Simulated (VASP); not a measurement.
# How long does r²SCAN take for KAmS2?

The system is a crystal of composition KAmS2. A run at the r²SCAN level (4 atoms, 10×10×10 k mesh) took 2.6 h in VASP, with 4 MPI ranks on an AMD EPYC 7R13 (Zen 3).

Cell: 4 atoms, space group R-3m, edges of 7.703 Å, angles of 31.2°, 27.16 Å³ per atom. Single points with forces, stress and populations, run with VASP 6.6.1. Settings: a 10×10×10 k mesh; spin-polarised.
- PBE (plane waves to 500 eV with PAW (Am, K_sv, S)): 31 min with 1 MPI rank on an AMD EPYC 7R13 (Zen 3); no gap, pressure −0.3 GPa, largest force 0.058 eV/Å, net moment 6.00 μB
- r²SCAN (plane waves to 800 eV with PAW (Am, K_sv, S)): 2.6 h with 4 MPI ranks on an AMD EPYC 7R13 (Zen 3); no gap, pressure −0.1 GPa, largest force 0.034 eV/Å, net moment 6.00 μB

No ratio is drawn from the two times, since the runs differ in hardware and settings. The time of r²SCAN includes a first step with PBE, which took 36 min. A busy host probably lengthened the runs of PBE and r²SCAN.

Each step of the r²SCAN run was launched with `mpirun -np 4 vasp_std > vasp.out`.

Times are wall-clock times, each measured once on a shared host, where other jobs can slow it. Some runs may not have reached the lowest state. The results hold for the settings shown, and need not be converged.
